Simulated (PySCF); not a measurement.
C3H7ClGa: results and run times by method

C3H7ClGa (SMILES [Cl][GaH2-][CH]1CC1) has 12 atoms, and is taken here with a charge of −1 and with spin multiplicity 1. A run at the CCSD/6-31G level (81 basis functions) took 20 s in PySCF, on 1 thread of an Intel Xeon at 2.5 GHz (Skylake/Cascade Lake).

Neighbour distances include: Ga–Cl 2.13 Å, Ga–C 2.03 Å, C–C 1.49 to 1.51 Å, Ga–H 1.57 Å. Single points, run with PySCF 2.14.0. Each run used 1 thread of an Intel Xeon at 2.5 GHz (Skylake/Cascade Lake).

Method  Basis                     Energy (hartree)  Correlation energy (hartree)  HOMO–LUMO gap (eV)  Wall time  Notes
PBE     def2-SVP (127 functions)  −2502.50982       –                             5.66                2.0 min    also forces
HF      def2-SVP (127 functions)  −2499.98902       –                             13.83               56 s       also forces
B3LYP   6-31G* (113 functions)    −2503.41386       –                             7.12                2.0 min    Cartesian functions; also forces
PBE0    def2-SVP (127 functions)  −2502.62082       –                             7.82                1.8 min    also forces
CCSD    6-31G (81 functions)      −2500.60649       −0.55409                      –                   20 s       17 frozen orbitals

On like hardware and at like settings, PBE0/def2-SVP took about 1.9 times as long as HF/def2-SVP. No ratio to HF/def2-SVP is drawn for B3LYP/6-31G* or CCSD/6-31G, since the runs differ in settings.

The CCSD/6-31G run was launched with:
    OMP_NUM_THREADS=1 python run.py

Each time is the wall time of a single run on a host shared with other jobs, which makes it rough. Results belong to these settings; their convergence is not shown here.
